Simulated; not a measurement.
# What r²SCAN and CCSD(T) cost for C4H4BrNS

C4H4BrNS (SMILES Nc1ccsc1Br) has 11 atoms, and is taken here as neutral and with spin multiplicity 1. A run at the CCSD(T)/def2-SVP level (140 basis functions) took 72 s, on 2 threads of an Arm Neoverse V1. Every run below took under five minutes.

Neighbour distances include: C–Br 1.87 Å, C–S 1.72 to 1.73 Å, C–N 1.38 Å, C–C 1.37 to 1.43 Å. Single points, run with an electronic-structure code. Each one ran with 2 threads of an Arm Neoverse V1.
- MP2 (def2-TZVPP, 301 functions; 19 frozen orbitals): 23 s; energy −3179.55444 hartree, correlation energy −1.29528 hartree
- CCSD(T) (def2-SVP, 140 functions; 19 frozen orbitals): 72 s; energy −3178.69507 hartree, correlation energy −1.12891 hartree

No cost ratio is given, since the runs differ in settings.

Another geometry was used too. Neighbour distances include: C–Br 1.89 Å, C–S 1.72 to 1.74 Å, C–N 1.38 Å, C–C 1.35 to 1.42 Å. Single point, computed with an electronic-structure code. Settings: def2-SVP (140 functions); no search from other starts. r²SCAN-D4 took 4.8 s on 2 threads of an Arm Neoverse V1. Result: energy −3181.17680 hartree, HOMO–LUMO gap 3.91 eV.

The CCSD(T)/def2-SVP run was launched with `dft run input.yaml --threads 2 --pin off --max-ram 5220MiB --events-out events.jsonl --progress --plain --runs-dir runs`.

Times are wall-clock times, each measured once on a host shared with other jobs, which makes it rough. The times of the program are those of a development build of December 2026. Unless noted, its times include a search for a lower state from other starts. Results belong to these settings; their convergence is not shown here.
